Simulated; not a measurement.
# AlNH3Se at 2 levels of theory: results, times and hardware

AlNH3Se has 6 atoms, and is taken here as neutral and with spin multiplicity 2. A run at the r²SCAN-D4/def2-SVP level (79 basis functions) finished in 4.5 s, on 1 thread of an Intel Xeon Platinum 8259CL (Cascade Lake). Every run below took under ten seconds.

Neighbour distances: Al–Se 2.23 Å, Al–N 1.71 Å, N–H 1.01 Å. No bond of normal length joins AlNHSe, H and H, which come within 0.82 Å. Single points, run with an electronic-structure code. Settings: unrestricted. Each one ran with 1 thread of an Intel Xeon Platinum 8259CL (Cascade Lake).

| Method | Basis | Energy (hartree) | Wall time | Notes |
| --- | --- | --- | --- | --- |
| r²SCAN-D4 | def2-SVP (79 functions) | −2700.00786 | 4.5 s | no search from other starts |
| HF | STO-3G (35 functions) | −2667.96353 | 2.0 s |  |

No cost ratio is given, since the runs differ in settings.

The r²SCAN-D4/def2-SVP run was launched with `dft run input.yaml --threads 1 --pin off --max-ram 2610MiB --events-out events.jsonl --progress --plain --runs-dir runs`.

Times are wall-clock times, each measured once on a shared host, where other jobs can slow it. The times of the program are those of a development build of December 2026. Unless noted, its times include a search for a lower state from other starts. The results hold for the settings shown, and need not be converged.
